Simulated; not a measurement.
# Timings for Sr8AlSn8O24: PBEsol and HSE06

The system is a supercell of composition Sr8AlSn8O24. A run at the HSE06 level (41 atoms, 1×1×1 shifted k mesh) took 23 s, on one NVIDIA GB300 GPU and 8 threads of an Arm Neoverse V2. Every run below took under a minute.

Cell: 41 atoms, edges of 8.117 Å, angles of 90°, 13.04 Å³ per atom. Single point with forces, populations and analysis of states, run with an electronic-structure code. Settings: plane waves to 420 eV with PAW; a 1×1×1 shifted k mesh; spin-polarised; symmetry off. HSE06 took 23 s on one NVIDIA GB300 GPU and 8 threads of an Arm Neoverse V2. Result: gap 1.90 eV, largest force 0.269 eV/Å, net moment 1.00 μB.

At one k point in this cell, the results of HSE06 may be off.

Starting cell: 41 atoms, edges of 8.117 Å, angles of 90°, 13.04 Å³ per atom. Its atoms' positions may differ from those above. Relaxation of the atoms, run with an electronic-structure code. Further output: populations. Settings: plane waves to 420 eV with PAW; a 1×1×1 shifted k mesh; spin-polarised; symmetry off. PBEsol took 32 s on one NVIDIA GB300 GPU and 8 threads of an Arm Neoverse V2. Result: gap 0.08 eV, net moment 0.97 μB.

The HSE06 run was launched with `dft run in.yaml --threads 8 --pin off --max-ram 118750MiB --runs-dir r --events-out ev --progress --plain --backend cuda --devices 0,`.

Times are wall-clock times, each measured once on a host shared with other jobs, which makes it rough. Other jobs may have used the GPU too. The program was a development build of December 2026, and later builds may differ in speed. With spin, its times can include a search for a lower state. Gaps lie between the cell's highest filled and lowest empty level on the k mesh. The 1×1×1 mesh is coarse, and a denser one would cost more. The results hold for the settings shown, and need not be converged.
